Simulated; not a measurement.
# What LDA and CCSD(T) cost for C2H3BFN

C2H3BFN (SMILES FC=C1BN1) has 8 atoms, and is taken here as neutral and with spin multiplicity 1. A run at the CCSD(T)/def2-TZVPP level (197 basis functions) finished in 53 s, on 2 threads of an Intel Xeon Platinum 8488C (Sapphire Rapids). Every run below took under a minute.

Neighbour distances include: C–F 1.36 Å, C–N 1.41 Å, C–C 1.31 Å, B–N 1.36 Å. Single points, computed with an electronic-structure code. Hardware for each run: 2 threads of an Intel Xeon Platinum 8488C (Sapphire Rapids).

| Method | Basis | Energy (hartree) | Correlation energy (hartree) | HOMO–LUMO gap (eV) | Dipole (D) | Wall time | Notes |
| --- | --- | --- | --- | --- | --- | --- | --- |
| LDA | def2-TZVPP (197 functions) | −255.43330 | – | 3.44 | – | 1.4 s |  |
| revPBE-D4 | def2-TZVPP (197 functions) | −257.44194 | – | 3.53 | – | 2.3 s |  |
| B97M-V | def2-TZVPP (197 functions) | −257.46805 | – | 4.03 | – | 8.0 s |  |
| r²SCAN-D4 | def2-TZVPP (197 functions) | −257.36592 | – | 4.00 | 2.03 | 4.4 s | also forces |
| HSE06-D4 | def2-TZVPP (197 functions) | −257.20351 | – | 4.87 | – | 3.4 s |  |
| PBE0-D4 | def2-TZVPP (197 functions) | −257.21656 | – | 5.65 | – | 2.2 s |  |
| r²SCAN0-D4 | def2-TZVPP (197 functions) | −257.33215 | – | 5.97 | – | 3.7 s |  |
| B2PLYP | def2-TZVPP (197 functions) | −257.30956 | – | – | – | 4.0 s | 5 frozen orbitals |
| MP2 | def2-QZVPP (375 functions) | −257.01674 | −0.91847 | – | – | 16 s | 5 frozen orbitals |
| RPA@PBE | def2-TZVPP (197 functions) | −257.37675 | −1.34196 | – | – | 3.8 s | 5 frozen orbitals |
| CCSD(T) | def2-TZVPP (197 functions) | −256.99814 | −0.91153 | – | – | 53 s | 5 frozen orbitals |

At the same numerical settings on the same kind of machine, B2PLYP/def2-TZVPP took about 2.8 times as long as LDA/def2-TZVPP, RPA@PBE/def2-TZVPP about 2.7 times and CCSD(T)/def2-TZVPP about 38 times. No ratio to LDA/def2-TZVPP is drawn for r²SCAN-D4/def2-TZVPP or MP2/def2-QZVPP, since the runs differ in settings.

The CCSD(T)/def2-TZVPP run was launched with `dft run in.yaml --threads 2 --pin off --events-out ev --progress --plain --max-ram 4352MiB`.

Each time is the wall time of a single run on a host shared with other jobs, which makes it rough. The times of the program are those of a development build of December 2026. Unless noted, its times include a search for a lower state from other starts. The results hold for the settings shown, and need not be converged.
